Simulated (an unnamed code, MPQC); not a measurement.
# SbH3S at 13 levels of theory: results, times and hardware

SbH3S (SMILES [SH][SbH2]) has 5 atoms, and is taken here as neutral and with spin multiplicity 1. A run at the CCSD(T)/def2-TZVPP level (134 basis functions) took 14 s in the unnamed code, on 2 threads of an Arm Neoverse V1. Every run below took under a minute.

Neighbour distances: Sb–S 2.43 Å, Sb–H 1.71 Å, S–H 1.34 Å. Single points, computed with the unnamed code. Settings: core potential. Hardware for each run: 2 threads of an Arm Neoverse V1.

| Method | Basis | Energy (hartree) | Correlation energy (hartree) | HOMO–LUMO gap (eV) | Dipole (D) | Wall time | Notes |
| --- | --- | --- | --- | --- | --- | --- | --- |
| LDA | def2-TZVPP (134 functions) | −638.50116 | – | 3.97 | – | 0.75 s |  |
| BLYP-D4 | def2-TZVPP (134 functions) | −640.21951 | – | 4.00 | – | 1.2 s |  |
| B97M-V | def2-TZVPP (134 functions) | −640.16685 | – | 4.65 | – | 5.5 s |  |
| r²SCAN-D4 | def2-TZVPP (134 functions) | −640.33319 | – | 4.57 | 1.60 | 2.9 s | also forces |
| HSE06-D4 | def2-TZVPP (134 functions) | −640.12549 | – | 5.30 | – | 1.8 s |  |
| LC-ωPBE | def2-TZVPP (134 functions) | −640.18502 | – | 10.81 | – | 1.5 s |  |
| PBE0-D4 | def2-TZVPP (134 functions) | −640.13516 | – | 6.07 | – | 1.4 s |  |
| PBE-QIDH | def2-TZVPP (134 functions) | −639.84479 | – | – | – | 2.7 s | 9 frozen orbitals |
| MP2 | def2-QZVPP (242 functions) | −639.36240 | −0.79180 | – | – | 5.5 s | 9 frozen orbitals |
| RPA@PBE | def2-TZVPP (134 functions) | −639.35444 | −0.83060 | – | – | 2.6 s | 9 frozen orbitals |
| CCSD(T) | def2-TZVPP (134 functions) | −639.13347 | −0.57670 | – | – | 14 s | 9 frozen orbitals |

At the same numerical settings on the same kind of machine, PBE-QIDH/def2-TZVPP took about 2.3 times as long as BLYP-D4/def2-TZVPP, RPA@PBE/def2-TZVPP about 2.1 times and CCSD(T)/def2-TZVPP about 12 times. No ratio to BLYP-D4/def2-TZVPP is drawn for r²SCAN-D4/def2-TZVPP or MP2/def2-QZVPP, since the runs differ in settings.

Another geometry was used too. Neighbour distances: Sb–S 2.41 Å, Sb–H 1.69 to 1.70 Å, S–H 1.32 Å. Single points, computed with MPQC 2.3.1. Settings: started from an earlier run.

| Method | Basis | Energy (hartree) | Correlation energy (hartree) | HOMO–LUMO gap (eV) | Wall time | Hardware | Notes |
| --- | --- | --- | --- | --- | --- | --- | --- |
| HF | 3-21G (50 functions) | −6682.94781 | – | 11.32 | 2.9 s | 1 thread, Arm Neoverse V1 | also forces |
| PBE0 | STO-3G (39 functions) | −6648.60109 | – | – | 17 s | 1 thread, Intel Xeon at 2.5 GHz (Skylake/Cascade Lake) | unrestricted |
| MP2 | 3-21G (50 functions) | −6683.06214 | −0.11433 | – | 9.6 s | 1 thread, Intel Xeon at 2.5 GHz (Skylake/Cascade Lake) |  |

No ratio to HF/3-21G is drawn for PBE0/STO-3G or MP2/3-21G, since the runs differ in hardware and settings.

The CCSD(T)/def2-TZVPP run was launched with `dft run in.yaml --threads 2 --pin off --events-out ev --progress --plain --max-ram 4352MiB`.

Each time is the wall time of a single run on a host shared with other jobs, which makes it rough. The times of the unnamed code are those of a development build of December 2026. Unless noted, its times include a search for a lower state from other starts. The results hold for the settings shown, and need not be converged.
